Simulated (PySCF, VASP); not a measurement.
# What PBE cost for ScHOCl2

The system is ScHOCl2 in a periodic box.

Cell: 5 atoms, edges of 12.000, 14.000 and 12.000 Å, angles of 90°. Single points, computed with PySCF 2.14.0. Settings: Gaussian basis def2-svp (all-electron); a 1×1×1 k mesh; no spin polarisation; integrals read from an earlier run. Each one ran with 2 threads of an Intel Xeon at 2.7 GHz.

| Method | Gap (eV) | Correlation energy (eV/atom) | Notes |
| --- | --- | --- | --- |
| RPA@PBE | – | −5.618 | 16 frozen bands |
| G₀W₀@PBE0 | 10.14 | – | 16 frozen bands |

The 10.14 eV of G₀W₀@PBE0 is a quasiparticle gap; its starting point has 6.11 eV.

The cell is the same as above. Single points with forces and stress, run with VASP 6.6.1. Settings: plane waves to 520 eV with PAW (Cl, H, O, Sc_sv); a 1×1×1 k mesh; no spin polarisation. Each one ran with 1 MPI rank on an AMD EPYC 9R45 (Zen 5).

| Method | Gap (eV) | Largest force (eV/Å) | Wall time | Notes |
| --- | --- | --- | --- | --- |
| PBE | 3.91 | 0.633 | 2.5 min |  |
| r²SCAN | 4.52 | 0.283 | 8.4 min |  |
| PBE0-D3(BJ) | 6.27 | 0.087 | 4.7 min | PRECFOCK = Fast; also fields on a grid |

No ratio to PBE is drawn for r²SCAN or PBE0-D3(BJ), since the runs differ in settings. The gap is 2.36 eV wider with PBE0-D3(BJ) than with PBE. The time of PBE0-D3(BJ) includes a first step with PBE, which took 2.1 min.

The G₀W₀@PBE0 run was launched with `OMP_NUM_THREADS=2 python -u run.py > log`.

Each time is the wall time of a single run on a host shared with other jobs, which makes it rough. Gaps lie between the cell's highest filled and lowest empty level on the k mesh. Results belong to these settings; their convergence is not shown here.
